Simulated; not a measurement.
# C2H8GeO: results and run times by method

C2H8GeO has 12 atoms, and is taken here as neutral and with spin multiplicity 1. A run at the r²SCAN-D4/def2-SVP level (114 basis functions) took 2.3 s, on 2 threads of an AMD EPYC 7R43 (Zen 3). Every run below took under ten seconds.

Neighbour distances include: C–O 1.42 Å, C–C 1.52 Å, Ge–H 1.63 to 1.65 Å, O–H 0.96 Å. No bond of normal length joins C2H6O and GeH2, which come within 2.36 Å. Single points, run with an electronic-structure code. Each one ran with 2 threads of an AMD EPYC 7R43 (Zen 3).

| Method | Basis | Energy (hartree) | Wall time | Notes |
| --- | --- | --- | --- | --- |
| r²SCAN-D4 | def2-SVP (114 functions) | −2232.72937 | 2.3 s | no search from other starts |
| HF | STO-3G (41 functions) | −2204.97442 | 0.37 s |  |

No cost ratio is given, since the runs differ in settings.

The r²SCAN-D4/def2-SVP run was launched with `dft run input.yaml --threads 2 --pin off --max-ram 4350MiB --events-out events.jsonl --progress --plain --runs-dir runs`.

Times are wall-clock times, each measured once on a host shared with other jobs, which makes it rough. The times of the program are those of a development build of December 2026. Unless noted, its times include a search for a lower state from other starts. Results belong to these settings; their convergence is not shown here.
